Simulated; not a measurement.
Timings for BNH3ClF2: PBE, CCSD(T) and more

BNH3ClF2 has 8 atoms, and is taken here as neutral and with spin multiplicity 1. A run at the CCSD(T)/def2-TZVPP level (208 basis functions) needed 66 s, on 4 threads of an Arm Neoverse V2. Every run below took under five minutes.

Neighbour distances: B–F 1.31 Å, B–N 1.50 Å, Cl–H 1.59 Å, N–H 1.01 to 1.25 Å. The geometry comes from a search for a transition state. Single points, run with an electronic-structure code. Each run used 4 threads of an Arm Neoverse V2.

Method     Basis                       Energy (hartree)  Correlation energy (hartree)  HOMO–LUMO gap (eV)  Wall time  Notes
LDA        def2-TZVPP (208 functions)  −738.10784        –                             –                   0.70 s
PBE-D4     def2-TZVPP (208 functions)  −741.11060        –                             –                   1.1 s
B97M-V     def2-TZVPP (208 functions)  −741.39756        –                             –                   4.4 s
r²SCAN-D4  def2-TZVPP (208 functions)  −741.43566        –                             –                   2.5 s
HF         STO-3G (32 functions)       −730.63991        –                             –                   0.10 s
B3LYP-D4   def2-TZVPP (208 functions)  −741.61889        –                             –                   1.6 s
PBE0-D4    def2-TZVPP (208 functions)  −741.15380        –                             7.90                1.6 s
ωB97M-V    def2-TZVPP (208 functions)  −741.48430        –                             –                   4.9 s
PBE-QIDH   def2-TZVPP (208 functions)  −741.03401        –                             –                   3.0 s      9 frozen orbitals
MP2        def2-QZVPP (388 functions)  −740.68630        −1.11710                      –                   10 s       9 frozen orbitals
RPA@PBE    def2-TZVPP (208 functions)  −741.06859        −1.58524                      –                   2.9 s      9 frozen orbitals
CCSD(T)    def2-TZVPP (208 functions)  −740.63021        −1.08664                      –                   66 s       9 frozen orbitals

At the same numerical settings on the same kind of machine, PBE-QIDH/def2-TZVPP took about 2.6 times as long as PBE-D4/def2-TZVPP, RPA@PBE/def2-TZVPP about 2.5 times and CCSD(T)/def2-TZVPP about 57 times. No ratio to PBE-D4/def2-TZVPP is drawn for MP2/def2-QZVPP, since the runs differ in settings.

The CCSD(T)/def2-TZVPP run was launched with:
    dft run in.yaml --threads 4 --pin off --events-out ev --progress --plain --max-ram 9574MiB

Each time is the wall time of a single run on a host shared with other jobs, which makes it rough. The times of the program are those of a development build of December 2026. Unless noted, its times include a search for a lower state from other starts. The results hold for the settings shown, and need not be converged.
